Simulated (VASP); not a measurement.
# Timings for Ba2Zn3As2O2: PBEsol and r²SCAN

The system is a crystal of composition Ba2Zn3As2O2. A run at the r²SCAN level (9 atoms, 6×6×6 k mesh) finished in 14 min in VASP, with 1 MPI rank on an Intel Xeon.

Cell: 9 atoms, space group I4/mmm, edges of 4.224, 4.224 and 10.505 Å, angles of 101.6°, 101.6° and 90°, 19.97 Å³ per atom. Single points with forces and stress, computed with VASP 6.6.1. Settings: a 6×6×6 k mesh; no spin polarisation. Each one ran with 1 MPI rank on an Intel Xeon.

| Method | Basis | Gap (eV) | Pressure (GPa) | Largest force (eV/Å) | Wall time |
| --- | --- | --- | --- | --- | --- |
| PBEsol | PAW (As, Ba_sv, O, Zn), 600 eV | 0.02 | −3.8 | 0.160 | 5.3 min |
| r²SCAN | PAW (As, Ba_sv, O, Zn), 660 eV | 0.58 | −2.2 | 0.252 | 14 min |

No cost ratio is given, since the runs differ in settings. The time of r²SCAN includes a first step with PBE, which took 5.0 min.

Each step of the r²SCAN run was launched with `mpirun -np 1 vasp_std > vasp.out`.

Times are wall-clock times, each measured once on a host shared with other jobs, which makes it rough. Gaps are read on the k mesh, which can miss the band edges. Results belong to these settings; their convergence is not shown here.
